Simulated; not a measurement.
C2H6FNSi: results and run times by method

C2H6FNSi (SMILES N=CC(F)[SiH3]) has 11 atoms, and is taken here as neutral and with spin multiplicity 1. A run at the CCSD(T)/def2-TZVPP level (250 basis functions) needed 2.4 min, on 4 threads of an Arm Neoverse V2. Every run below took under five minutes.

Neighbour distances include: Si–C 1.91 Å, C–F 1.39 Å, C–N 1.26 Å, C–C 1.50 Å. Single points, run with an electronic-structure code. Each run used 4 threads of an Arm Neoverse V2.

Method      Basis                       Energy (hartree)  Correlation energy (hartree)  HOMO–LUMO gap (eV)  Dipole (D)  Wall time  Notes
LDA         def2-TZVPP (250 functions)  −520.98223        –                             4.32                –           1.1 s
revPBE-D4   def2-TZVPP (250 functions)  −523.86512        –                             4.53                –           1.6 s
B97M-V      def2-TZVPP (250 functions)  −523.85486        –                             5.27                –           8.0 s
r²SCAN-D4   def2-TZVPP (250 functions)  −523.82772        –                             5.01                1.97        3.6 s      also forces
HSE06-D4    def2-TZVPP (250 functions)  −523.58192        –                             6.28                –           2.9 s
PBE0-D4     def2-TZVPP (250 functions)  −523.60055        –                             7.07                –           2.3 s
r²SCANh-D4  def2-TZVPP (250 functions)  −523.81330        –                             5.97                –           4.4 s
PBE-QIDH    def2-TZVPP (250 functions)  −523.47478        –                             –                   –           6.0 s      9 frozen orbitals
MP2         def2-QZVPP (478 functions)  −523.10840        −0.97130                      –                   –           21 s       9 frozen orbitals
RPA@PBE     def2-TZVPP (250 functions)  −523.53552        −1.48099                      –                   –           5.5 s      9 frozen orbitals
CCSD(T)     def2-TZVPP (250 functions)  −523.09870        −0.98100                      –                   –           2.4 min    9 frozen orbitals

On like hardware and at like settings, PBE-QIDH/def2-TZVPP took about 5.7 times as long as LDA/def2-TZVPP, RPA@PBE/def2-TZVPP about 5.2 times and CCSD(T)/def2-TZVPP about 140 times. No ratio to LDA/def2-TZVPP is drawn for r²SCAN-D4/def2-TZVPP or MP2/def2-QZVPP, since the runs differ in settings.

The CCSD(T)/def2-TZVPP run was launched with:
    dft run in.yaml --threads 4 --pin off --events-out ev --progress --plain --max-ram 10444MiB

Times are wall-clock times, each measured once on a shared host, where other jobs can slow it. The times of the program are those of a development build of December 2026. Unless noted, its times include a search for a lower state from other starts. Results belong to these settings; their convergence is not shown here.
